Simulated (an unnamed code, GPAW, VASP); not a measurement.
# How long does B3LYP take for SnAs?

The system is a crystal of composition SnAs. A relaxation of cell and atoms at the B3LYP level (2 atoms, 4×4×4 k mesh) finished in 58 s in the unnamed code, on 2 threads of an Arm Neoverse V1.

Starting cell: 2 atoms, space group Fm-3m, edges of 4.017 Å, angles of 60°, 22.92 Å³ per atom. Relaxations of cell and atoms, computed with the unnamed code. Settings: no spin polarisation.

| Method | Basis | k mesh | Relaxed volume (Å³/atom) | Gap (eV) | Wall time | Hardware | Notes |
| --- | --- | --- | --- | --- | --- | --- | --- |
| PBE | PAW, 420 eV | 8×8×8 | 24.48 | none | 3.9 s | 2 threads, Arm Neoverse V1 |  |
| revPBE-D4 | PAW, 420 eV | 8×8×8 | 23.21 | none | 3.2 s | 2 threads, Arm Neoverse V1 |  |
| r²SCAN-D3(BJ) | PAW, 500 eV | 8×8×8 | 23.37 | none | 8.0 s | 2 threads, Arm Neoverse V1 | also fields on a grid |
| HF | PAW, 420 eV | 4×4×4 | 24.47 | none | 2.1 min | 2 threads, Arm Neoverse N1 |  |
| B3LYP | PAW, 420 eV | 4×4×4 | 24.96 | none | 58 s | 2 threads, Arm Neoverse V1 |  |
| HSE06 | PAW, 420 eV | 4×4×4 | 23.40 | none | 68 s | 2 threads, Intel Xeon Platinum 8259CL (Cascade Lake) |  |
| PBE0 | PAW, 420 eV | 4×4×4 | 23.35 | none | 37 s | 2 threads, Arm Neoverse V2 |  |

No ratio to PBE is drawn for the higher levels, since the runs differ in hardware or settings.

The starting cell is the same as at the start above. Relaxations of cell and atoms, run with VASP 6.6.1. Settings: no spin polarisation.

| Method | Basis | k mesh | Relaxed volume (Å³/atom) | Gap (eV) | Hardware | Notes |
| --- | --- | --- | --- | --- | --- | --- |
| LDA | PAW (As, Sn_d), 600 eV | 10×10×10 | 22.86 | none | 1 MPI rank, Intel Xeon 6975P-C (Granite Rapids) |  |
| r²SCAN | PAW (As, Sn_d), 600 eV | 10×10×10 | 23.78 | none | 1 MPI rank, Intel Xeon 6975P-C (Granite Rapids) |  |
| HSE06 | PAW (As, Sn_d), 520 eV | 6×6×6 | 23.38 | none | 4 MPI ranks, Intel Xeon 6975P-C (Granite Rapids) | PRECFOCK = Fast |

The cell relaxes to 23.78 Å³ per atom with r²SCAN, against 22.86 with LDA.

The cell is the same as at the start above. Single points, run with GPAW 26.7.0. Settings: no spin polarisation.

| Method | Basis | k mesh | Gap (eV) | Hardware | Notes |
| --- | --- | --- | --- | --- | --- |
| PBE | PAW, 500 eV | 7×7×7 | none | 1 thread, Arm Neoverse V1 | also stress |
| r²SCAN | PAW, 500 eV | 7×7×7 | none | 1 thread, Arm Neoverse V2 | also stress |
| B3LYP | PAW, 450 eV | 4×4×4 | none | 1 thread, Arm Neoverse V2 |  |

No ratio to PBE is drawn for r²SCAN or B3LYP, since the runs differ in hardware or settings.

The B3LYP (unnamed code) run was launched with `dft run input.yaml --threads 2 --pin off --max-ram 5632MiB --backend cpu --events-out ev --progress --plain --runs-dir out`.

Each time is the wall time of a single run on a host shared with other jobs, which makes it rough. The times of the unnamed code are those of a development build of December 2026. The 4×4×4 mesh is coarse, and a denser one would cost more. The results hold for the settings shown, and need not be converged.
